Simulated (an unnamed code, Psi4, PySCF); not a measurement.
# The cost of calculations on AlSiH5O

AlSiH5O (SMILES [AlH2][O][SiH3]) has 8 atoms, and is taken here as neutral and with spin multiplicity 1. A run at the CCSD(T)/def2-TZVPP level (185 basis functions) took 6.0 s in the unnamed code, on 4 threads of an Intel Xeon 6975P-C (Granite Rapids).

Neighbour distances: Si–O 1.62 Å, Al–O 1.68 Å, Si–H 1.49 Å, Al–H 1.58 Å. Single points, computed with the unnamed code. Hardware for each run: 4 threads of an Intel Xeon 6975P-C (Granite Rapids).

| Method | Basis | Energy (hartree) | Correlation energy (hartree) | HOMO–LUMO gap (eV) | Dipole (D) | Wall time | Notes |
| --- | --- | --- | --- | --- | --- | --- | --- |
| BLYP-D4 | def2-TZVPP (185 functions) | −610.27204 | – | 4.96 | – | 0.60 s |  |
| revPBE-D4 | def2-TZVPP (185 functions) | −610.14500 | – | 5.01 | – | 0.65 s |  |
| B97M-V | def2-TZVPP (185 functions) | −610.13100 | – | 5.47 | – | 2.0 s |  |
| r²SCAN-D4 | def2-TZVPP (185 functions) | −610.18633 | – | 5.65 | 0.41 | 1.2 s | also forces |
| HSE06-D4 | def2-TZVPP (185 functions) | −609.93909 | – | 6.29 | – | 1.0 s |  |
| PBE0-D4 | def2-TZVPP (185 functions) | −609.95616 | – | 7.06 | – | 0.80 s |  |
| ωB97X-V | def2-TZVPP (185 functions) | −610.16939 | – | 11.37 | – | 2.0 s |  |
| PBE-QIDH | def2-TZVPP (185 functions) | −609.77495 | – | – | – | 1.2 s | 11 frozen orbitals |
| MP2 | def2-QZVPP (347 functions) | −609.27261 | −0.47874 | – | – | 4.2 s | 11 frozen orbitals |
| RPA@PBE | def2-TZVPP (185 functions) | −609.52001 | −0.79210 | – | – | 1.2 s | 11 frozen orbitals |
| CCSD(T) | def2-TZVPP (185 functions) | −609.26792 | −0.49517 | – | – | 6.0 s | 11 frozen orbitals |

With matching settings and hardware, PBE-QIDH/def2-TZVPP took about 0.62 times as long as B97M-V/def2-TZVPP, RPA@PBE/def2-TZVPP about 0.62 times and CCSD(T)/def2-TZVPP about 3.0 times. A ratio under one can come from fewer iterations or a quieter host. No ratio to B97M-V/def2-TZVPP is drawn for PBE0-D4/def2-TZVPP or MP2/def2-QZVPP, because of different settings or a very short run.

Neighbour distances: Si–O 1.62 Å, Al–O 1.68 Å, Si–H 1.49 Å, Al–H 1.58 Å. Single points, computed with PySCF 2.14.0. Settings: def2-TZVPP (185 functions); density fitting. Each run used 4 threads of an Intel Xeon 6975P-C (Granite Rapids).

| Method | Energy (hartree) | Correlation energy (hartree) | HOMO–LUMO gap (eV) | Dipole (D) | Notes |
| --- | --- | --- | --- | --- | --- |
| PBE-D4 | −609.89775 | – | 4.94 | 0.41 |  |
| r²SCAN-D4 | −610.18641 | – | 5.65 | 0.41 |  |
| PBE0-D4 | −609.95621 | – | 7.06 | 0.43 |  |
| B2PLYP | −609.99442 | – | – | – | 11 frozen orbitals |
| MP2 | −609.21659 | −0.44389 | – | – | 11 frozen orbitals |
| CCSD(T) | −609.26828 | −0.49558 | – | – | 11 frozen orbitals |

MP2 gives 90 % of the correlation energy of CCSD(T).

Neighbour distances at the start: Si–O 1.68 Å, Al–O 1.78 Å, Si–H 1.46 Å, Al–H 1.56 Å. Geometry optimisations, run with the unnamed code.

| Method | Basis | Energy (hartree) | Dipole (D) | Wall time | Hardware |
| --- | --- | --- | --- | --- | --- |
| revPBE | def2-SVP (75 functions) | −609.84424 | 0.22 | 38 s | 1 thread, Arm Neoverse V1 |
| r²SCAN-D4 | 6-31G (45 functions) | −610.00443 | 0.29 | 29 s | 1 thread, Arm Neoverse V2 |
| B3LYP-D4 | def2-SVP (75 functions) | −610.04858 | 0.22 | 39 s | 1 thread, Arm Neoverse V1 |

No ratio to revPBE/def2-SVP is drawn for r²SCAN-D4/6-31G or B3LYP-D4/def2-SVP, because of different hardware or settings or possibly different numbers of steps.

Neighbour distances: Si–O 1.62 Å, Al–O 1.68 Å, Si–H 1.49 Å, Al–H 1.58 Å. Single points, run with Psi4 1.11. Settings: density fitting.

| Method | Basis | Energy (hartree) | Correlation energy (hartree) | HOMO–LUMO gap (eV) | Dipole (D) | Hardware | Notes |
| --- | --- | --- | --- | --- | --- | --- | --- |
| PBE-D4 | def2-TZVPP (185 functions) | −609.89775 | – | 4.94 | 0.41 | 2 threads, AMD EPYC (Zen 3) |  |
| r²SCAN-D4 | def2-TZVPP (185 functions) | −610.18637 | – | 5.65 | 0.41 | 2 threads, Intel Xeon Platinum 8259CL (Cascade Lake) |  |
| B3LYP-D4 | def2-TZVPP (185 functions) | −610.34232 | – | 6.64 | 0.42 | 2 threads, AMD EPYC (Zen 3) |  |
| MP2 | def2-QZVPP (347 functions) | −609.27235 | −0.47857 | – | – | 2 threads, AMD EPYC (Zen 3) | 11 frozen orbitals; density fitting for correlation |
| CCSD(T) | def2-TZVPP (185 functions) | −609.26828 | −0.49559 | – | – | 2 threads, Intel Xeon Platinum 8259CL (Cascade Lake) | 11 frozen orbitals; density fitting for correlation |

No ratio to PBE-D4/def2-TZVPP is drawn for the higher levels, since the runs differ in hardware or settings.

The CCSD(T)/def2-TZVPP (unnamed code) run was launched with `dft run in.yaml --threads 4 --pin off --events-out ev --progress --plain --max-ram 10444MiB`.

Times are wall-clock times, each measured once on a host shared with other jobs, which makes it rough. The unnamed code was a development build of December 2026, and later builds may differ in speed. Unless noted, its times include a search for a lower state from other starts. The results hold for the settings shown, and need not be converged.
